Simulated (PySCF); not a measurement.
# How long does PBE0 take for C4H10GeO3?

C4H10GeO3 (SMILES CC(C)[O][GeH2][C](=O)O) has 18 atoms, and is taken here as neutral and with spin multiplicity 1. An NMR calculation at the PBE0/pcSseg-1 level (210 basis functions) finished in 44 s in PySCF, on 1 thread of an Arm Neoverse V2.

Neighbour distances include: Ge–O 1.77 Å, Ge–C 2.00 Å, C–O 1.20 to 1.42 Å, C–C 1.52 Å. NMR calculations, computed with PySCF 2.14.0 (with in-house routines). Settings: pcSseg-1 (210 functions); density fitting. Hardware for each run: 1 thread of an Arm Neoverse V2.

| Method | Mean C shielding (ppm) | Mean H shielding (ppm) | HOMO–LUMO gap (eV) | Wall time | Notes |
| --- | --- | --- | --- | --- | --- |
| PBE0 | 107.8 | 28.51 | 6.97 | 44 s | also field gradients and fields on a grid |
| ωB97X-D | 107.7 | 28.63 | 10.70 | 49 s |  |

No cost ratio is given, since the runs differ in settings.

Each time is the wall time of a single run on a host shared with other jobs, which makes it rough. The results hold for the settings shown, and need not be converged.
